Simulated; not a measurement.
# CH3Cl2CuSi at 2 levels of theory: results, times and hardware

CH3Cl2CuSi (SMILES ClC[Si+](Cl)[CuH-]) has 8 atoms, and is taken here as neutral and with spin multiplicity 1. A run at the r²SCAN-D4/def2-SVP level (114 basis functions) needed 2.6 s, on 2 threads of an Arm Neoverse V1. Every run below took under ten seconds.

Neighbour distances include: Cu–Si 2.25 Å, Si–Cl 2.05 Å, C–Cl 1.80 Å, Si–C 1.95 Å. Single points, run with an electronic-structure code. Each run used 2 threads of an Arm Neoverse V1.
- r²SCAN-D4 (def2-SVP, 114 functions; no search from other starts): 2.6 s; energy −2889.56060 hartree
- HF (STO-3G, 53 functions): 2.7 s; energy −2854.25026 hartree

No ratio is drawn from the two times, since the runs differ in settings.

The r²SCAN-D4/def2-SVP run was launched with `dft run input.yaml --threads 2 --pin off --max-ram 4350MiB --events-out events.jsonl --progress --plain --runs-dir runs`.

Each time is the wall time of a single run on a host shared with other jobs, which makes it rough. The program was a development build of December 2026, and later builds may differ in speed. Unless noted, its times include a search for a lower state from other starts. Results belong to these settings; their convergence is not shown here.
